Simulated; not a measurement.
BSiH4O2F: results and run times by method

BSiH4O2F (SMILES O[SiH2]OBF) has 9 atoms, and is taken here as neutral and with spin multiplicity 1. A run at the CCSD(T)/def2-TZVPP level (222 basis functions) took 2.9 min, on 2 threads of an Arm Neoverse V1. Every run below took under five minutes.

Neighbour distances include: Si–O 1.63 to 1.65 Å, B–F 1.32 Å, B–O 1.34 Å, Si–H 1.47 to 1.48 Å. Single points, computed with an electronic-structure code. Hardware for each run: 2 threads of an Arm Neoverse V1.

Method     Basis                       Energy (hartree)  Correlation energy (hartree)  HOMO–LUMO gap (eV)  Dipole (D)  Wall time  Notes
LDA        def2-TZVPP (222 functions)  −564.20240        –                             6.69                –           1.6 s
BLYP-D4    def2-TZVPP (222 functions)  −567.33744        –                             6.92                –           2.6 s
B97M-V     def2-TZVPP (222 functions)  −567.22731        –                             7.61                –           13 s
r²SCAN-D4  def2-TZVPP (222 functions)  −567.21704        –                             7.70                2.14        7.0 s      also forces
HSE06-D4   def2-TZVPP (222 functions)  −566.94000        –                             8.53                –           4.0 s
PBE0-D4    def2-TZVPP (222 functions)  −566.95938        –                             9.32                –           3.6 s
ωB97X-V    def2-TZVPP (222 functions)  −567.23633        –                             13.77               –           10 s
B2PLYP     def2-TZVPP (222 functions)  −567.08529        –                             –                   –           7.0 s      9 frozen orbitals
MP2        def2-QZVPP (418 functions)  −566.50586        −1.01659                      –                   –           26 s       9 frozen orbitals
RPA@PBE    def2-TZVPP (222 functions)  −566.88222        −1.48010                      –                   –           7.5 s      9 frozen orbitals
CCSD(T)    def2-TZVPP (222 functions)  −566.45931        −0.99303                      –                   –           2.9 min    9 frozen orbitals

With matching settings and hardware, B2PLYP/def2-TZVPP took about 4.4 times as long as LDA/def2-TZVPP, RPA@PBE/def2-TZVPP about 4.7 times and CCSD(T)/def2-TZVPP about 110 times. No ratio to LDA/def2-TZVPP is drawn for r²SCAN-D4/def2-TZVPP or MP2/def2-QZVPP, since the runs differ in settings.

The CCSD(T)/def2-TZVPP run was launched with:
    dft run in.yaml --threads 2 --pin off --events-out ev --progress --plain --max-ram 4352MiB

Each time is the wall time of a single run on a host shared with other jobs, which makes it rough. The times of the program are those of a development build of December 2026. Unless noted, its times include a search for a lower state from other starts. Results belong to these settings; their convergence is not shown here.
